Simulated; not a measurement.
What PBE and HSE06 cost for ScSn7O16

The system is a supercell of composition ScSn7O16 with a charge of −1 per cell. A run at the HSE06 level (24 atoms, 1×1×1 shifted k mesh) finished in 13 s, on 8 threads of an Intel Xeon Platinum 8559C (Emerald Rapids), building on an earlier run.

Cell: 24 atoms, edges of 6.827, 6.827 and 6.476 Å, angles of 90°, 12.58 Å³ per atom. Single points with forces, computed with an electronic-structure code. Settings: a 1×1×1 shifted k mesh; no spin polarisation.

Method  Basis                         Gap (eV)  Largest force (eV/Å)  Wall time  Hardware                                               Notes
PBE     PAW (an earlier set), 550 eV  3.01      0.012                 1.7 s      8 threads, Intel Xeon Platinum 8559C (Emerald Rapids)
r²SCAN  PAW (an earlier set), 500 eV  3.63      0.350                 2.7 s      8 threads, Intel Xeon Platinum 8559C (Emerald Rapids)
HSE06   PAW (an earlier set), 420 eV  4.78      0.478                 13 s       8 threads, Intel Xeon Platinum 8559C (Emerald Rapids)  started from an earlier run; also populations and analysis of states
HSE06   PAW (an earlier set), 420 eV  4.78      0.478                 9.9 s      1 × NVIDIA H100 + 2 threads, AMD EPYC 7R13 (Zen 3)     started from an earlier run; also populations and analysis of states

No ratio to PBE is drawn for r²SCAN, HSE06 (CPU) or HSE06 (GPU), since the runs differ in hardware or settings.

The HSE06 (CPU) run was launched with:
    dft run input.yaml --threads 8 --pin off --max-ram 19783MiB --backend cpu --events-out ev --progress --plain --runs-dir out

Times are wall-clock times, each measured once on a host shared with other jobs, which makes it rough. Other jobs may have used the GPU too. The times of the program are those of a development build of December 2026. Gaps lie between the cell's highest filled and lowest empty level on the k mesh. The 1×1×1 mesh is coarse, and a denser one would cost more. Results belong to these settings; their convergence is not shown here.
